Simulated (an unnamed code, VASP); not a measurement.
CaC2N2O2: results and run times by method

The system is a periodic cell of composition CaC2N2O2. A run at the r²SCAN level (42 atoms, 3×3×3 k mesh) took 3.2 min in the unnamed code, on 1 thread of an Arm Neoverse V1.

Cell: 42 atoms, space group R3c, edges of 7.826 Å, angles of 95.5°, 11.25 Å³ per atom. Single points with forces, stress, populations and field gradients, run with the unnamed code. Settings: a 3×3×3 k mesh; no spin polarisation. Each run used 1 thread of an Arm Neoverse V1.

Method  Basis        Gap (eV)  Pressure (GPa)  Largest force (eV/Å)  Wall time
PBE     PAW, 420 eV  3.84      −0.4            0.427                 1.9 min
r²SCAN  PAW, 500 eV  4.24      −4.5            0.897                 3.2 min

No ratio is drawn from the two times, since the runs differ in settings.

The cell is the same as above. Single point with forces, stress and field gradients, computed with VASP 6.6.1. Settings: plane waves to 520 eV with PAW (C, Ca_sv, N, O); a 3×3×3 k mesh; no spin polarisation. r²SCAN result: gap 4.23 eV, pressure −3.3 GPa, largest force 0.560 eV/Å.

The forces show that the atoms are well away from equilibrium.

The r²SCAN (unnamed code) run was launched with:
    dft run input.yaml --threads 1 --pin off --max-ram 2560MiB --backend cpu --events-out ev --progress --plain --runs-dir out

Times are wall-clock times, each measured once on a host shared with other jobs, which makes it rough. The times of the unnamed code are those of a development build of December 2026. Gaps are read on the k mesh, which can miss the band edges. The results hold for the settings shown, and need not be converged.
